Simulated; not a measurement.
Timings for GeTe3: PBE, CCSD(T) and more

GeTe3 has 4 atoms, and is taken here with a charge of +1 and with spin multiplicity 2. A run at the CCSD(T)/def2-SVP level (110 basis functions) finished in 71 s, on 4 threads of an Arm Neoverse V2, building on an earlier run. Every run below took under five minutes.

Neighbour distances: Te–Te 2.67 to 2.85 Å, Ge–Te 2.52 to 2.82 Å. Single points, run with an electronic-structure code. Settings: unrestricted; no search from other starts; core potential; started from an earlier run. Each one ran with 4 threads of an Arm Neoverse V2.

Method     Basis                      Energy (hartree)  Correlation energy (hartree)  Wall time  Notes
LDA        def2-TZVP (198 functions)  −2876.60917       –                             2.6 s
PBE-D4     def2-TZVP (198 functions)  −2880.59953       –                             6.0 s      also forces
r²SCAN-D4  def2-TZVP (198 functions)  −2881.21371       –                             15 s
B3LYP-D4   def2-TZVP (198 functions)  −2881.22955       –                             10 s
PBE0-D4    def2-TZVP (198 functions)  −2880.68640       –                             13 s
CCSD(T)    def2-SVP (110 functions)   −2876.48987       −0.57602                      71 s       21 frozen orbitals

No ratio to PBE-D4/def2-TZVP is drawn for the higher levels, since the runs differ in settings.

The CCSD(T)/def2-SVP run was launched with:
    dft run in.yaml --threads 4 --pin off --events-out ev --progress --plain --max-ram 4787MiB

Each time is the wall time of a single run on a shared host, where other jobs can slow it. The program was a development build of December 2026, and later builds may differ in speed. Results belong to these settings; their convergence is not shown here.
